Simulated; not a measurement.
Timings for BN2H2: r²SCAN, CCSD(T) and more

BN2H2 (SMILES BN=[N]) has 5 atoms, and is taken here as neutral and with spin multiplicity 2. A run at the CCSD(T)/def2-TZVP level (105 basis functions) finished in 5.7 s, on 2 threads of an Arm Neoverse V2.

Neighbour distances: N–N 1.13 Å, B–N 1.41 Å, B–H 1.19 Å. Single points, computed with an electronic-structure code. Settings: unrestricted. Each one ran with 2 threads of an Arm Neoverse V2.

Method   Basis                       Energy (hartree)  Correlation energy (hartree)  Dipole (D)  Wall time  Notes
PBE0     def2-TZVPD (129 functions)  −135.40629        –                             0.29        2.1 s      also forces
CCSD(T)  def2-TZVP (105 functions)   −135.28192        −0.50849                      –           5.7 s      3 frozen orbitals

No cost ratio is given, since the runs differ in settings.

Another geometry was used too. Neighbour distances: N–N 1.14 Å, B–N 1.36 Å, B–H 1.17 Å. Single point, run with an electronic-structure code. Settings: def2-SVP (52 functions); unrestricted; no search from other starts. r²SCAN-D4 took 1.1 s on 2 threads of an Arm Neoverse V2. Result: energy −135.33515 hartree.

The CCSD(T)/def2-TZVP run was launched with:
    dft run input.yaml --threads 2 --pin off --max-ram 4350MiB --events-out events.jsonl --progress --plain --runs-dir runs

Each time is the wall time of a single run on a host shared with other jobs, which makes it rough. The program was a development build of December 2026, and later builds may differ in speed. Unless noted, its times include a search for a lower state from other starts. Results belong to these settings; their convergence is not shown here.
